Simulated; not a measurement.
# The cost of calculations on Ga4As6N4

The system is an interface cell of composition Ga4As6N4. A run at the HSE06 level (14 atoms, 3×3×1 k mesh) needed 3.9 min, on 4 threads of an Intel Xeon 6975P-C (Granite Rapids).

Cell: 14 atoms, edges of 6.299, 6.299 and 19.600 Å, angles of 90°, 90° and 120°. Single points with fields on a grid, run with an electronic-structure code. Hardware for each run: 4 threads of an Intel Xeon 6975P-C (Granite Rapids).
- PBE+SOC (plane waves to 420 eV with fully relativistic PAW; 6×6×1 mesh; noncollinear spin; also forces): 4.9 min; gap 1.62 eV, largest force 0.079 eV/Å
- HSE06 (plane waves to 420 eV with PAW; 3×3×1 mesh; no spin polarisation): 3.9 min; gap 2.34 eV

No cost ratio is given, since the runs differ in settings.

The HSE06 run was launched with `dft run input.yaml --threads 4 --pin off --max-ram 10240MiB --backend cpu --events-out ev --progress --plain --runs-dir out`.

Each time is the wall time of a single run on a host shared with other jobs, which makes it rough. The times of the program are those of a development build of December 2026. With spin, its times can include a search for a lower state. Gaps lie between the cell's highest filled and lowest empty level on the k mesh. Results belong to these settings; their convergence is not shown here.
